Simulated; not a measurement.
The cost of calculations on WN2H2F2

WN2H2F2 has 7 atoms, and is taken here with a charge of −1 and with spin multiplicity 2. A run at the PBE0-D4/def2-TZVPD level (215 basis functions) took 8.5 s, on 4 threads of an Arm Neoverse V2, building on an earlier run. Every run below took under a minute.

Neighbour distances: W–F 1.89 Å, W–N 1.76 Å, N–H 1.02 Å. Single points, run with an electronic-structure code. Settings: def2-TZVPD (215 functions); unrestricted; no search from other starts; core potential; started from an earlier run. Hardware for each run: 4 threads of an Arm Neoverse V2.

Method     Energy (hartree)  Wall time
PBE-D4     −377.54001        6.5 s
r²SCAN-D4  −377.69519        25 s
PBE0-D4    −377.46341        8.5 s

No ratio to PBE-D4 is drawn for r²SCAN-D4 or PBE0-D4, because of a start from an earlier run. The highest filled level lies above zero in at least one run, where the extra charge is then held only by the finite basis.

The PBE0-D4 run was launched with:
    dft run in.yaml --threads 4 --pin off --events-out ev --progress --plain --max-ram 3916MiB

Times are wall-clock times, each measured once on a host shared with other jobs, which makes it rough. The program was a development build of December 2026, and later builds may differ in speed. Results belong to these settings; their convergence is not shown here.
